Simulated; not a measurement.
# SnSiH3F3 at 4 levels of theory: results, times and hardware

SnSiH3F3 (SMILES [F][SnH2][SiH](F)F) has 8 atoms, and is taken here as neutral and with spin multiplicity 1. A run at the CCSD(T)/def2-SVP level (101 basis functions) needed 15 s, on 2 threads of an Intel Xeon Platinum 8375C (Ice Lake).

Neighbour distances include: Sn–Si 2.57 Å, Sn–F 1.95 Å, Si–F 1.62 Å, Sn–H 1.71 Å. Single points, run with an electronic-structure code. Settings: core potential. Each one ran with 2 threads of an Intel Xeon Platinum 8375C (Ice Lake).

| Method | Basis | Energy (hartree) | Correlation energy (hartree) | HOMO–LUMO gap (eV) | Dipole (D) | Wall time | Notes |
| --- | --- | --- | --- | --- | --- | --- | --- |
| PBE0 | def2-TZVPD (246 functions) | −805.01887 | – | 6.88 | 3.88 | 8.7 s | also forces |
| MP2 | def2-TZVPP (227 functions) | −803.84085 | −1.19289 | – | – | 9.3 s | 12 frozen orbitals |
| CCSD(T) | def2-SVP (101 functions) | −802.93910 | −0.80589 | – | – | 15 s | 12 frozen orbitals |

No ratio to PBE0/def2-TZVPD is drawn for MP2/def2-TZVPP or CCSD(T)/def2-SVP, since the runs differ in settings.

Another geometry was used too. Neighbour distances include: Sn–Si 2.54 Å, Sn–F 1.96 Å, Si–F 1.58 Å, Sn–H 1.70 Å. Single point, computed with an electronic-structure code. Settings: def2-SVP (101 functions); no search from other starts; core potential. r²SCAN-D4 took 1.5 s on 2 threads of an Intel Xeon Platinum 8375C (Ice Lake). Result: energy −804.83925 hartree, HOMO–LUMO gap 5.63 eV.

The CCSD(T)/def2-SVP run was launched with `dft run input.yaml --threads 2 --pin off --max-ram 4350MiB --events-out events.jsonl --progress --plain --runs-dir runs`.

Times are wall-clock times, each measured once on a host shared with other jobs, which makes it rough. The program was a development build of December 2026, and later builds may differ in speed. Unless noted, its times include a search for a lower state from other starts. The results hold for the settings shown, and need not be converged.
